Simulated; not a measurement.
# What PBE0 and PBE-QIDH cost for C3H7BO

C3H7BO has 12 atoms, and is taken here with a charge of +1 and with spin multiplicity 2. A run at the PBE-QIDH/def2-TZVPD level (251 basis functions) needed 11 s, on 4 threads of an Arm Neoverse V1. Every run below took under a minute.

Neighbour distances include: C–O 1.20 Å, C–C 1.48 to 1.54 Å, B–C 1.56 to 1.95 Å, C–H 1.09 to 1.13 Å. Single point, run with an electronic-structure code. Settings: def2-TZVPD (251 functions); unrestricted. PBE-QIDH (5 frozen orbitals) took 11 s on 4 threads of an Arm Neoverse V1. Result: energy −217.98309 hartree.

Another geometry was used too. Neighbour distances include: C–O 1.28 Å, C–C 1.28 to 1.56 Å, B–C 1.43 Å, C–H 1.01 Å. No bond of normal length joins its 5 pieces, which come within 1.37 Å. The geometry need not be a minimum. Single point with forces, computed with an electronic-structure code. Settings: cc-pVTZ-DK (248 functions); restricted open-shell. PBE0 took 19 s on 4 threads of an Arm Neoverse V1. Result: energy −217.87926 hartree.

The PBE-QIDH/def2-TZVPD run was launched with `dft run in.yaml --threads 4 --pin off --events-out ev --progress --plain --max-ram 10444MiB`.

Times are wall-clock times, each measured once on a shared host, where other jobs can slow it. The program was a development build of December 2026, and later builds may differ in speed. Unless noted, its times include a search for a lower state from other starts. Results belong to these settings; their convergence is not shown here.
